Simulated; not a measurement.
# What r²SCAN and CCSD(T) cost for CH10OSSi3

CH10OSSi3 (SMILES CO[SiH2][SiH]([SiH3])S) has 16 atoms, and is taken here as neutral and with spin multiplicity 1. A run at the CCSD(T)/def2-SVP level (150 basis functions) needed 67 s, on 2 threads of an Intel Xeon at 2.5 GHz (Skylake/Cascade Lake).

Neighbour distances include: Si–S 2.17 Å, Si–Si 2.34 Å, Si–O 1.67 Å, C–O 1.40 Å. Single points, run with an electronic-structure code. Each run used 2 threads of an Intel Xeon at 2.5 GHz (Skylake/Cascade Lake).
- MP2 (def2-TZVPP, 370 functions; 22 frozen orbitals): 50 s; energy −1383.99430 hartree, correlation energy −0.96191 hartree
- CCSD(T) (def2-SVP, 150 functions; 22 frozen orbitals): 67 s; energy −1383.31249 hartree, correlation energy −0.86941 hartree

No cost ratio is given, since the runs differ in settings.

Another geometry was used too. Neighbour distances include: Si–S 2.18 Å, Si–Si 2.29 to 2.34 Å, Si–O 1.63 Å, C–O 1.39 Å. Single point, computed with an electronic-structure code. Settings: def2-SVP (150 functions); no search from other starts. r²SCAN-D4 took 7.2 s on 2 threads of an Intel Xeon at 2.5 GHz (Skylake/Cascade Lake). Result: energy −1385.39310 hartree, HOMO–LUMO gap 4.44 eV.

The CCSD(T)/def2-SVP run was launched with `dft run input.yaml --threads 2 --pin off --max-ram 5220MiB --events-out events.jsonl --progress --plain --runs-dir runs`.

Each time is the wall time of a single run on a host shared with other jobs, which makes it rough. The program was a development build of December 2026, and later builds may differ in speed. Unless noted, its times include a search for a lower state from other starts. Results belong to these settings; their convergence is not shown here.
